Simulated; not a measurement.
# C4H8: results and run times by method

C4H8 has 12 atoms, and is taken here with a charge of +1 and with spin multiplicity 2. A run at the MP2/def2-QZVPP level (464 basis functions) took 52 s, on 4 threads of an Intel Xeon at 2.5 GHz (Skylake/Cascade Lake).

Neighbour distances: C–C 1.42 to 1.46 Å, C–H 1.08 to 1.11 Å. Single points, run with an electronic-structure code. Settings: unrestricted. Hardware for each run: 4 threads of an Intel Xeon at 2.5 GHz (Skylake/Cascade Lake).

| Method | Basis | Energy (hartree) | Correlation energy (hartree) | Wall time | Notes |
| --- | --- | --- | --- | --- | --- |
| LDA | def2-TZVPP | −155.43968 | – | 5.5 s |  |
| PBE-D4 | def2-TZVPP | −156.73380 | – | 7.9 s |  |
| r²SCAN-D4 | def2-TZVPP | −156.85728 | – | 9.5 s |  |
| B3LYP-D4 | def2-TZVPP | −156.97326 | – | 8.5 s |  |
| PBE0-D4 | def2-SVP (96 functions) | −156.58971 | – | 3.1 s |  |
| ωB97M-V | def2-TZVPP | −156.85764 | – | 20 s |  |
| B2PLYP | def2-TZVPP | −156.79687 | – | 12 s | 4 frozen orbitals |
| MP2 | def2-QZVPP (464 functions) | −156.56138 | −0.66459 | 52 s | 4 frozen orbitals |
| CCSD(T) | def2-TZVPP | −156.59095 | −0.70161 | 22 min | 4 frozen orbitals |

No ratio to PBE-D4/def2-TZVPP is drawn for the higher levels, because of different settings or searches for a lower state.

The MP2/def2-QZVPP run was launched with `dft run input.yaml --threads 4 --pin off --max-ram 10240MiB --backend cpu --events-out ev --progress --plain --runs-dir out`.

Times are wall-clock times, each measured once on a host shared with other jobs, which makes it rough. The times of the program are those of a development build of December 2026. Unless noted, its times include a search for a lower state from other starts. Results belong to these settings; their convergence is not shown here.
